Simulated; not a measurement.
What r²SCAN and PBE0 cost for C2H6BeFSi

C2H6BeFSi (SMILES C[SiH+][CH2][Be][F]) has 11 atoms, and is taken here with a charge of +1 and with spin multiplicity 3, which need not be its ground state. A run at the PBE0/def2-TZVPD level (233 basis functions) finished in 12 s, on 2 threads of an Intel Xeon 6975P-C (Granite Rapids). Every run below took under a minute.

Neighbour distances include: Si–C 1.79 to 1.84 Å, Be–F 1.36 Å, Be–C 1.73 Å, Si–H 1.48 Å. Single point, computed with an electronic-structure code. Settings: def2-TZVPD (233 functions); unrestricted. PBE0 took 12 s on 2 threads of an Intel Xeon 6975P-C (Granite Rapids). Result: energy −483.28377 hartree.

Another geometry was used too. Neighbour distances include: Si–C 1.85 to 1.88 Å, Be–F 1.35 Å, Be–C 1.77 Å, Si–H 1.46 Å. Single point, run with an electronic-structure code. Settings: def2-SVP (99 functions); unrestricted; no search from other starts. r²SCAN-D4 took 1.6 s on 2 threads of an Intel Xeon 6975P-C (Granite Rapids). Result: energy −483.16880 hartree.

The PBE0/def2-TZVPD run was launched with:
    dft run input.yaml --threads 2 --pin off --max-ram 4350MiB --events-out events.jsonl --progress --plain --runs-dir runs

Each time is the wall time of a single run on a host shared with other jobs, which makes it rough. The times of the program are those of a development build of December 2026. Unless noted, its times include a search for a lower state from other starts. The results hold for the settings shown, and need not be converged.
